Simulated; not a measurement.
The cost of calculations on C5H3ClO2S

C5H3ClO2S (SMILES O=C(O)c1ccc(Cl)s1) has 12 atoms, and is taken here as neutral and with spin multiplicity 1. A run at the CCSD(T)/def2-SVP level (149 basis functions) finished in 47 s, on 4 threads of an Arm Neoverse V1.

Neighbour distances include: C–Cl 1.72 Å, C–S 1.73 to 1.74 Å, C–O 1.21 to 1.35 Å, C–C 1.38 to 1.47 Å. Single points, computed with an electronic-structure code. Each one ran with 4 threads of an Arm Neoverse V1.

Method   Basis                       Energy (hartree)  Correlation energy (hartree)  Wall time  Notes
MP2      def2-TZVPP (343 functions)  −1199.60444       −1.60549                      14 s       17 frozen orbitals
CCSD(T)  def2-SVP (149 functions)    −1198.66617       −1.36345                      47 s       17 frozen orbitals

No ratio is drawn from the two times, since the runs differ in settings.

Another geometry was used too. Neighbour distances include: C–Cl 1.70 Å, C–S 1.73 Å, C–O 1.21 to 1.34 Å, C–C 1.37 to 1.46 Å. Single point, computed with an electronic-structure code. Settings: def2-SVP (149 functions); no search from other starts. r²SCAN-D4 took 2.5 s on 4 threads of an Arm Neoverse V1. Result: energy −1200.43258 hartree.

The CCSD(T)/def2-SVP run was launched with:
    dft run input.yaml --threads 4 --pin off --max-ram 7830MiB --events-out events.jsonl --progress --plain --runs-dir runs

Times are wall-clock times, each measured once on a host shared with other jobs, which makes it rough. The program was a development build of December 2026, and later builds may differ in speed. Unless noted, its times include a search for a lower state from other starts. Results belong to these settings; their convergence is not shown here.
